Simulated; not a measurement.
# CH5ClGaSn: results and run times by method

CH5ClGaSn has 9 atoms, and is taken here with a charge of +1 and with spin multiplicity 1. A run at the CCSD(T)/def2-SVP level (115 basis functions) finished in 12 s, on 2 threads of an Intel Xeon 6975P-C (Granite Rapids). Every run below took under a minute.

Neighbour distances include: Sn–Cl 2.67 Å, Sn–C 2.16 Å, Ga–Cl 2.30 Å, Ga–H 1.53 to 1.54 Å. Single points, computed with an electronic-structure code. Settings: core potential. Hardware for each run: 2 threads of an Intel Xeon 6975P-C (Granite Rapids).
- PBE0 (def2-TZVPD, 238 functions; also forces): 7.8 s; energy −2639.84317 hartree, HOMO–LUMO gap 4.16 eV
- MP2 (def2-TZVPP, 241 functions; 19 frozen orbitals): 5.7 s; energy −2637.62239 hartree, correlation energy −0.88915 hartree
- CCSD(T) (def2-SVP, 115 functions; 19 frozen orbitals): 12 s; energy −2636.90769 hartree, correlation energy −0.62991 hartree

No ratio to PBE0/def2-TZVPD is drawn for MP2/def2-TZVPP or CCSD(T)/def2-SVP, since the runs differ in settings.

Another geometry was used too. Neighbour distances include: Sn–Cl 2.61 Å, Sn–C 2.23 Å, Ga–Cl 2.20 Å, Ga–H 1.55 Å. Single point, computed with an electronic-structure code. Settings: def2-SVP (115 functions); no search from other starts; core potential. r²SCAN-D4 took 1.4 s on 2 threads of an Intel Xeon 6975P-C (Granite Rapids). Result: energy −2639.84255 hartree, HOMO–LUMO gap 2.62 eV.

The CCSD(T)/def2-SVP run was launched with `dft run input.yaml --threads 2 --pin off --max-ram 4350MiB --events-out events.jsonl --progress --plain --runs-dir runs`.

Times are wall-clock times, each measured once on a shared host, where other jobs can slow it. The program was a development build of December 2026, and later builds may differ in speed. Unless noted, its times include a search for a lower state from other starts. The results hold for the settings shown, and need not be converged.
